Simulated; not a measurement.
Timings for Al2H3Br: PBE, CCSD(T) and more

Al2H3Br (SMILES [AlH2][AlH][Br]) has 6 atoms, and is taken here as neutral and with spin multiplicity 1. A run at the CCSD(T)/def2-TZVPP level (174 basis functions) took 48 s, on 2 threads of an Arm Neoverse V1. Every run below took under a minute.

Neighbour distances: Al–Br 2.28 Å, Al–Al 2.60 Å, Al–H 1.59 Å. Single points, run with an electronic-structure code. Settings: def2-TZVPP (174 functions). Hardware for each run: 2 threads of an Arm Neoverse V1.

Method     Energy (hartree)  Correlation energy (hartree)  HOMO–LUMO gap (eV)  Wall time  Notes
PBE-D4     −3060.19781       –                             –                   2.3 s
r²SCAN-D4  −3060.79121       –                             –                   5.5 s
B3LYP-D4   −3060.95003       –                             –                   3.3 s
PBE0-D4    −3060.33770       –                             4.14                3.6 s
ωB97M-V    −3060.67520       –                             –                   13 s
CCSD(T)    −3058.53717       −0.47688                      –                   48 s       19 frozen orbitals

At the same numerical settings on the same kind of machine, r²SCAN-D4 took about 2.4 times as long as PBE-D4, ωB97M-V about 5.8 times and CCSD(T) about 21 times.

The CCSD(T) run was launched with:
    dft run in.yaml --threads 2 --pin off --events-out ev --progress --plain --max-ram 4352MiB

Each time is the wall time of a single run on a shared host, where other jobs can slow it. The program was a development build of December 2026, and later builds may differ in speed. Unless noted, its times include a search for a lower state from other starts. The results hold for the settings shown, and need not be converged.
